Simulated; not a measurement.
# Timings for CH8BClSi2: BLYP, CCSD(T) and more

CH8BClSi2 (SMILES B[SiH]([SiH3])CCl) has 13 atoms, and is taken here as neutral and with spin multiplicity 1. A run at the CCSD(T)/def2-TZVPP level (300 basis functions) took 3.6 min, on 4 threads of an Arm Neoverse V2. Every run below took under five minutes.

Neighbour distances include: Si–Si 2.36 Å, C–Cl 1.79 Å, Si–C 1.89 Å, B–Si 1.99 Å. Single points, run with an electronic-structure code. Each one ran with 4 threads of an Arm Neoverse V2.

| Method | Basis | Energy (hartree) | Correlation energy (hartree) | HOMO–LUMO gap (eV) | Dipole (D) | Wall time | Notes |
| --- | --- | --- | --- | --- | --- | --- | --- |
| BLYP-D4 | def2-TZVPP (300 functions) | −1106.93104 | – | 3.10 | – | 2.6 s |  |
| revPBE-D4 | def2-TZVPP (300 functions) | −1106.77269 | – | 3.12 | – | 2.4 s |  |
| B97M-V | def2-TZVPP (300 functions) | −1106.71250 | – | 3.60 | – | 12 s |  |
| r²SCAN-D4 | def2-TZVPP (300 functions) | −1106.83852 | – | 3.61 | 1.58 | 5.5 s | also forces |
| HF | ANO-RCC-VTZP (274 functions) | −1107.25279 | – | – | 2.16 | 9.0 s | also forces |
| CAM-B3LYP-D4 | def2-TZVPP (300 functions) | −1106.95439 | – | 7.61 | – | 4.6 s |  |
| HSE06-D4 | def2-TZVPP (300 functions) | −1106.46369 | – | 4.43 | – | 4.2 s |  |
| PBE0-D4 | def2-TZVPP (300 functions) | −1106.49037 | – | 5.20 | – | 4.0 s |  |
| PBE-QIDH | def2-TZVPP (300 functions) | −1106.21510 | – | – | – | 7.0 s | 17 frozen orbitals |
| MP2 | def2-QZVPP (564 functions) | −1105.39632 | −0.76924 | – | – | 27 s | 17 frozen orbitals |
| RPA@PBE | def2-TZVPP (300 functions) | −1105.83674 | −1.30992 | – | – | 6.0 s | 17 frozen orbitals |
| CCSD(T) | def2-TZVPP (300 functions) | −1105.42012 | −0.82655 | – | – | 3.6 min | 17 frozen orbitals |

At the same numerical settings on the same kind of machine, PBE-QIDH/def2-TZVPP took about 2.7 times as long as BLYP-D4/def2-TZVPP, RPA@PBE/def2-TZVPP about 2.3 times and CCSD(T)/def2-TZVPP about 85 times. No ratio to BLYP-D4/def2-TZVPP is drawn for r²SCAN-D4/def2-TZVPP or MP2/def2-QZVPP, since the runs differ in settings.

The CCSD(T)/def2-TZVPP run was launched with `dft run in.yaml --threads 4 --pin off --events-out ev --progress --plain --max-ram 10444MiB`.

Each time is the wall time of a single run on a shared host, where other jobs can slow it. The times of the program are those of a development build of December 2026. Unless noted, its times include a search for a lower state from other starts. The results hold for the settings shown, and need not be converged.
